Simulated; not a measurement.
# What r²SCAN and CCSD(T) cost for CBClGe

CBClGe has 4 atoms, and is taken here as neutral and with spin multiplicity 1. A run at the CCSD(T)/def2-TZVPP level (152 basis functions) needed 52 s, on 1 thread of an AMD EPYC (Zen 3). Every run below took under a minute.

Neighbour distances: Ge–C 2.14 Å, B–Ge 1.93 Å, C–Cl 1.66 Å, B–C 1.38 Å. Single points, computed with an electronic-structure code. Hardware for each run: 1 thread of an AMD EPYC (Zen 3).

| Method | Basis | Energy (hartree) | Correlation energy (hartree) | HOMO–LUMO gap (eV) | Dipole (D) | Wall time | Notes |
| --- | --- | --- | --- | --- | --- | --- | --- |
| PBE0 | def2-TZVPD (174 functions) | −2599.58672 | – | 4.54 | 0.91 | 19 s | also forces |
| CCSD(T) | def2-TZVPP (152 functions) | −2598.03984 | −0.72007 | – | – | 52 s | 16 frozen orbitals |

No cost ratio is given, since the runs differ in settings.

Another geometry was used too. Neighbour distances: Ge–C 2.14 Å, B–Ge 1.91 Å, C–Cl 1.69 Å, B–C 1.38 Å. Single point, run with an electronic-structure code. Settings: def2-SVP (78 functions); no search from other starts. r²SCAN-D4 took 3.9 s on 1 thread of an AMD EPYC (Zen 3). Result: energy −2599.51677 hartree, HOMO–LUMO gap 2.97 eV.

The CCSD(T)/def2-TZVPP run was launched with `dft run input.yaml --threads 1 --pin off --max-ram 2610MiB --events-out events.jsonl --progress --plain --runs-dir runs`.

Each time is the wall time of a single run on a shared host, where other jobs can slow it. The program was a development build of December 2026, and later builds may differ in speed. Unless noted, its times include a search for a lower state from other starts. Results belong to these settings; their convergence is not shown here.
